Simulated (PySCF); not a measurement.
# C3H6ClO2: results and run times by method

C3H6ClO2 (SMILES [O-]C(O)CCCl) has 12 atoms, and is taken here with a charge of −1 and with spin multiplicity 1. A run at the ωB97X-D3(BJ)/ma-def2-TZVP level (252 basis functions) finished in 14 s in PySCF, on 1 thread of an Arm Neoverse V1. Every run below took under a minute.

Neighbour distances include: C–Cl 1.83 Å, C–O 1.30 to 1.47 Å, C–C 1.50 to 1.56 Å, O–H 0.97 Å. Single points, computed with PySCF 2.14.0 (with in-house routines). Settings: density fitting. Hardware for each run: 1 thread of an Arm Neoverse V1.

| Method | Basis | Energy (hartree) | HOMO–LUMO gap (eV) | Wall time | Notes |
| --- | --- | --- | --- | --- | --- |
| M06-L | aug-cc-pVDZ (196 functions) | −728.60868 | 2.45 | 21 s |  |
| ωB97X-D3(BJ) | ma-def2-TZVP (252 functions) | −728.91110 | 9.24 | 14 s | continuum solvent, dichloromethane |

No cost ratio is given, since the runs differ in settings. The highest filled level lies above zero in at least one run, where the extra charge is then held only by the finite basis.

Each time is the wall time of a single run on a shared host, where other jobs can slow it. The results hold for the settings shown, and need not be converged.
